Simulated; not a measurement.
How long does revPBE0 take for C2H5NSi?

C2H5NSi has 9 atoms, and is taken here with a charge of +1 and with spin multiplicity 2. A run at the revPBE0-D4/cc-pVTZ level (194 basis functions) took 27 s, on 2 threads of an Arm Neoverse V1. Every run below took under a minute.

Neighbour distances include: Si–C 1.81 Å, C–N 1.33 Å, C–C 1.21 Å, Si–H 1.49 Å. Single points with forces, computed with an electronic-structure code. Settings: unrestricted. Each one ran with 2 threads of an Arm Neoverse V1.

Method      Basis                    Energy (hartree)  Wall time
HF          pcseg-2 (194 functions)  −421.73611        14 s
revPBE0-D4  cc-pVTZ (194 functions)  −423.03399        27 s

No cost ratio is given, since the runs differ in settings.

The revPBE0-D4/cc-pVTZ run was launched with:
    dft run in.yaml --threads 2 --pin off --events-out ev --progress --plain --max-ram 4352MiB

Each time is the wall time of a single run on a shared host, where other jobs can slow it. The program was a development build of December 2026, and later builds may differ in speed. Unless noted, its times include a search for a lower state from other starts. The results hold for the settings shown, and need not be converged.
